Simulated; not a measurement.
# The cost of calculations on CHCaFS

CHCaFS (SMILES [F][Ca][CH]=S) has 5 atoms, and is taken here as neutral and with spin multiplicity 1. A run at the r²SCAN-D4/def2-SVP level (75 basis functions) took 3.3 s, on 1 thread of an Arm Neoverse V1. Every run below took under ten seconds.

Neighbour distances: Ca–F 1.86 Å, Ca–C 2.40 Å, C–S 1.60 Å, C–H 1.10 Å. Single points, computed with an electronic-structure code. Each one ran with 1 thread of an Arm Neoverse V1.

| Method | Basis | Energy (hartree) | Wall time | Notes |
| --- | --- | --- | --- | --- |
| r²SCAN-D4 | def2-SVP (75 functions) | −1213.90510 | 3.3 s | no search from other starts |
| HF | STO-3G (33 functions) | −1198.94544 | 0.22 s |  |

No cost ratio is given, since the runs differ in settings.

The r²SCAN-D4/def2-SVP run was launched with `dft run input.yaml --threads 1 --pin off --max-ram 2610MiB --events-out events.jsonl --progress --plain --runs-dir runs`.

Each time is the wall time of a single run on a shared host, where other jobs can slow it. The program was a development build of December 2026, and later builds may differ in speed. Unless noted, its times include a search for a lower state from other starts. The results hold for the settings shown, and need not be converged.
